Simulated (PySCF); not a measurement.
# The cost of calculations on C2H5O2S

C2H5O2S (SMILES [CH2]S(C)(=O)=O) has 10 atoms, and is taken here as neutral and with spin multiplicity 2. A run at the B3LYP-D3(BJ)/def2-TZVP level (191 basis functions) finished in 11 s in PySCF, on 1 thread of an AMD EPYC 7B13 (Zen 3). Every run below took under a minute.

Neighbour distances: S–O 1.46 Å, C–S 1.74 to 1.78 Å, C–H 1.09 to 1.10 Å. Single points, run with PySCF 2.14.0 (with in-house routines). Settings: def2-TZVP (191 functions); unrestricted; density fitting. Each one ran with 1 thread of an AMD EPYC 7B13 (Zen 3).

| Method | Energy (hartree) | Dipole (D) | Wall time |
| --- | --- | --- | --- |
| BP86-D3(BJ) | −627.94703 | 3.95 | 18 s |
| OPBE | −627.76174 | 3.88 | 20 s |
| M06-L | −627.84779 | 4.04 | 37 s |
| HF | −625.92377 | 5.01 | 4.4 s |
| B3LYP-D3(BJ) | −627.91543 | 4.27 | 11 s |
| CAM-B3LYP-D3(BJ) | −627.80501 | 4.44 | 14 s |
| PBE0-D3(BJ) | −627.50007 | 4.29 | 10 s |

On like hardware and at like settings, PBE0-D3(BJ) took about 0.57 times as long as BP86-D3(BJ). A ratio under one can come from fewer iterations or a quieter host. No ratio to BP86-D3(BJ) is drawn for M06-L, since the runs differ in settings.

Times are wall-clock times, each measured once on a shared host, where other jobs can slow it. The results hold for the settings shown, and need not be converged.
